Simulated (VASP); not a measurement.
# Timings for Pb2Bi2Te2Se3: revPBE and r²SCAN

The system is a crystal of composition Pb2Bi2Te2Se3. A run at the r²SCAN level (9 atoms, 7×7×2 k mesh) took 36 min in VASP, with 1 MPI rank on an AMD EPYC (Zen 5).

Cell: 9 atoms, space group P-3m1, edges of 4.402, 4.402 and 17.517 Å, angles of 90°, 90° and 60°, 32.67 Å³ per atom. Single points with forces and stress, computed with VASP 6.6.1. Settings: no spin polarisation.
- revPBE (plane waves to 500 eV with PAW (Bi_d, Pb_d, Se, Te); 5×5×1 mesh): 75 s with 1 MPI rank on an Intel Xeon 6975P-C (Granite Rapids); gap 0.44 eV, pressure 0.3 GPa, largest force 0.729 eV/Å
- r²SCAN (plane waves to 550 eV with PAW (Bi_d, Pb_d, Se, Te); 7×7×2 mesh): 36 min with 1 MPI rank on an AMD EPYC (Zen 5); gap 0.64 eV, pressure −1.6 GPa, largest force 0.799 eV/Å

No cost ratio is given, since the runs differ in hardware and settings. The forces show that the atoms are well away from equilibrium. The time of r²SCAN includes a first step with PBE, which took 8.7 min.

Each step of the r²SCAN run was launched with `mpirun -np 1 vasp_std > vasp.out`.

Each time is the wall time of a single run on a shared host, where other jobs can slow it. Gaps are read on the k mesh, which can miss the band edges. Results belong to these settings; their convergence is not shown here.
